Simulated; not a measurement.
How long does HSE06 take for Mg13Zn35O48?

The system is a periodic cell of composition Mg13Zn35O48. A run at the HSE06 level (96 atoms, 1×1×1 k mesh) finished in 47 s, on one NVIDIA GB300 GPU and 8 threads of an Arm Neoverse V2.

Cell: 96 atoms, space group P1, edges of 9.728, 11.231 and 10.375 Å, angles of 90°, 11.81 Å³ per atom. Single points with forces, populations and analysis of states, run with an electronic-structure code. Settings: a 1×1×1 k mesh; no spin polarisation. Each run used one NVIDIA GB300 GPU and 8 threads of an Arm Neoverse V2.

Method  Basis        Gap (eV)  Largest force (eV/Å)  Wall time
PBE     PAW, 420 eV  1.41      0.230                 4.2 s
r²SCAN  PAW, 500 eV  1.87      0.127                 7.4 s
HSE06   PAW, 420 eV  3.17      0.181                 47 s

No ratio to PBE is drawn for r²SCAN or HSE06, because of different settings or a GPU on a shared host. The gap is 1.76 eV wider with HSE06 than with PBE.

The HSE06 run was launched with:
    dft run in.yaml --threads 8 --pin off --max-ram 118750MiB --runs-dir r --events-out ev --progress --plain --backend cuda --devices 0,

Each time is the wall time of a single run on a host shared with other jobs, which makes it rough. Other jobs may have used the GPU too. The times of the program are those of a development build of December 2026. Gaps are read on the k mesh, which can miss the band edges. The results hold for the settings shown, and need not be converged.
